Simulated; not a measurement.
# C4H8AlN: results and run times by method

C4H8AlN (SMILES [CH3][Al]([CH3])[CH2]C#N) has 14 atoms, and is taken here as neutral and with spin multiplicity 1. A run at the CCSD(T)/def2-SVP level (128 basis functions) took 43 s, on 2 threads of an AMD EPYC (Zen 3). Every run below took under a minute.

Neighbour distances: Al–C 1.95 to 2.00 Å, C–N 1.16 Å, C–C 1.44 Å, C–H 1.10 Å. Single points, run with an electronic-structure code. Each run used 2 threads of an AMD EPYC (Zen 3).
- MP2 (def2-TZVPP, 309 functions; 10 frozen orbitals): 23 s; energy −453.54130 hartree, correlation energy −0.94370 hartree
- CCSD(T) (def2-SVP, 128 functions; 10 frozen orbitals): 43 s; energy −453.12963 hartree, correlation energy −0.85566 hartree

No ratio is drawn from the two times, since the runs differ in settings.

Another geometry was used too. Neighbour distances: Al–C 1.98 to 2.04 Å, C–N 1.15 Å, C–C 1.43 Å, C–H 1.09 to 1.10 Å. Single point, run with an electronic-structure code. Settings: def2-SVP (128 functions); no search from other starts. r²SCAN-D4 took 5.1 s on 2 threads of an AMD EPYC (Zen 3). Result: energy −454.03177 hartree, HOMO–LUMO gap 5.25 eV.

The CCSD(T)/def2-SVP run was launched with `dft run input.yaml --threads 2 --pin off --max-ram 5220MiB --events-out events.jsonl --progress --plain --runs-dir runs`.

Each time is the wall time of a single run on a host shared with other jobs, which makes it rough. The program was a development build of December 2026, and later builds may differ in speed. Unless noted, its times include a search for a lower state from other starts. Results belong to these settings; their convergence is not shown here.
